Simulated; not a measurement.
# The cost of calculations on AlGeSbH3F

AlGeSbH3F has 7 atoms, and is taken here as neutral and with spin multiplicity 1. A run at the r²SCAN-D4/def2-SVP level (105 basis functions) took 1.5 s, on 2 threads of an Intel Xeon Platinum 8375C (Ice Lake). Every run below took under ten seconds.

Neighbour distances include: Ge–Sb 2.45 Å, Al–Sb 2.70 Å, Al–Ge 2.52 Å, Al–F 1.66 Å. No bond of normal length joins AlGeSbHF, H and H, which come within 0.81 Å. Single points, computed with an electronic-structure code. Hardware for each run: 2 threads of an Intel Xeon Platinum 8375C (Ice Lake).

| Method | Basis | Energy (hartree) | HOMO–LUMO gap (eV) | Wall time | Notes |
| --- | --- | --- | --- | --- | --- |
| r²SCAN-D4 | def2-SVP (105 functions) | −2660.97149 | 1.37 | 1.5 s | no search from other starts; core potential |
| HF | STO-3G (62 functions) | −8641.86044 | – | 0.60 s |  |

No cost ratio is given, since the runs differ in settings.

The r²SCAN-D4/def2-SVP run was launched with `dft run input.yaml --threads 2 --pin off --max-ram 4350MiB --events-out events.jsonl --progress --plain --runs-dir runs`.

Each time is the wall time of a single run on a shared host, where other jobs can slow it. The program was a development build of December 2026, and later builds may differ in speed. Unless noted, its times include a search for a lower state from other starts. The results hold for the settings shown, and need not be converged.
